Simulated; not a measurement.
# How long does CCSD(T) take for C4H4N2OS?

C4H4N2OS (SMILES CC(=O)c1ncns1) has 12 atoms, and is taken here as neutral and with spin multiplicity 1. A run at the CCSD(T)/def2-SVP level (136 basis functions) finished in 26 s, on 4 threads of an Arm Neoverse V1. Every run below took under a minute.

Neighbour distances include: N–S 1.67 Å, C–S 1.75 Å, C–O 1.22 Å, C–N 1.32 to 1.37 Å. Single points, run with an electronic-structure code. Hardware for each run: 4 threads of an Arm Neoverse V1.

| Method | Basis | Energy (hartree) | Correlation energy (hartree) | Wall time | Notes |
| --- | --- | --- | --- | --- | --- |
| MP2 | def2-TZVPP (315 functions) | −736.64823 | −1.43859 | 9.0 s | 12 frozen orbitals |
| CCSD(T) | def2-SVP (136 functions) | −735.92271 | −1.24928 | 26 s | 12 frozen orbitals |

No cost ratio is given, since the runs differ in settings.

Another geometry was used too. Neighbour distances include: N–S 1.62 Å, C–S 1.75 Å, C–O 1.21 Å, C–N 1.30 to 1.33 Å. Single point, computed with an electronic-structure code. Settings: def2-SVP (136 functions); no search from other starts. r²SCAN-D4 took 1.9 s on 4 threads of an Arm Neoverse V1. Result: energy −737.15471 hartree.

The CCSD(T)/def2-SVP run was launched with `dft run input.yaml --threads 4 --pin off --max-ram 7830MiB --events-out events.jsonl --progress --plain --runs-dir runs`.

Each time is the wall time of a single run on a host shared with other jobs, which makes it rough. The program was a development build of December 2026, and later builds may differ in speed. Unless noted, its times include a search for a lower state from other starts. The results hold for the settings shown, and need not be converged.
